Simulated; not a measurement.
# CAuBO: results and run times by method

CAuBO (SMILES O=C=[B][Au]) has 4 atoms, and is taken here as neutral and with spin multiplicity 3, which need not be its ground state. A run at the CCSD(T)/def2-TZVPP level (149 basis functions) needed 2.7 min, on 1 thread of an Intel Xeon at 2.5 GHz (Skylake/Cascade Lake).

Neighbour distances: Au–B 1.96 Å, C–O 1.19 Å, B–C 1.42 Å. Single points, computed with an electronic-structure code. Settings: unrestricted; core potential. Each run used 1 thread of an Intel Xeon at 2.5 GHz (Skylake/Cascade Lake).

| Method | Basis | Energy (hartree) | Correlation energy (hartree) | Dipole (D) | Wall time | Notes |
| --- | --- | --- | --- | --- | --- | --- |
| PBE0 | def2-TZVPD (157 functions) | −273.74051 | – | 3.86 | 17 s | also forces |
| CCSD(T) | def2-TZVPP (149 functions) | −273.27191 | −1.06802 | – | 2.7 min | 3 frozen orbitals |

No ratio is drawn from the two times, since the runs differ in settings.

The CCSD(T)/def2-TZVPP run was launched with `dft run input.yaml --threads 1 --pin off --max-ram 2610MiB --events-out events.jsonl --progress --plain --runs-dir runs`.

Each time is the wall time of a single run on a host shared with other jobs, which makes it rough. The program was a development build of December 2026, and later builds may differ in speed. Unless noted, its times include a search for a lower state from other starts. Results belong to these settings; their convergence is not shown here.
